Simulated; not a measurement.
The cost of calculations on CH7ClOSi2

CH7ClOSi2 has 12 atoms, and is taken here with a charge of −1 and with spin multiplicity 2. A run at the PBE0-D4/aug-cc-pVTZ level (403 basis functions) needed 7.2 min, on 4 threads of an Arm Neoverse V1. Every run below took under ten minutes.

Neighbour distances include: C–Cl 1.79 Å, Si–O 1.63 to 1.64 Å, Si–C 1.88 Å, Si–H 1.48 to 1.49 Å. Single point, run with an electronic-structure code. Settings: aug-cc-pVTZ (403 functions); unrestricted. PBE0-D4 took 7.2 min on 4 threads of an Arm Neoverse V1. Result: energy −1156.36161 hartree.

Another geometry was used too. Neighbour distances include: C–Cl 1.88 Å, Si–O 1.71 to 1.72 Å, Si–C 1.97 Å, Si–H 1.56 Å. The geometry need not be a minimum. Single point with forces, run with an electronic-structure code. Settings: ANO-RCC-VTZP (260 functions); unrestricted. ωB97M-V took 2.8 min on 4 threads of an Arm Neoverse V1. Result: energy −1159.41761 hartree.

The PBE0-D4/aug-cc-pVTZ run was launched with:
    dft run in.yaml --threads 4 --pin off --events-out ev --progress --plain --max-ram 10444MiB

Each time is the wall time of a single run on a host shared with other jobs, which makes it rough. The program was a development build of December 2026, and later builds may differ in speed. Unless noted, its times include a search for a lower state from other starts. The results hold for the settings shown, and need not be converged.
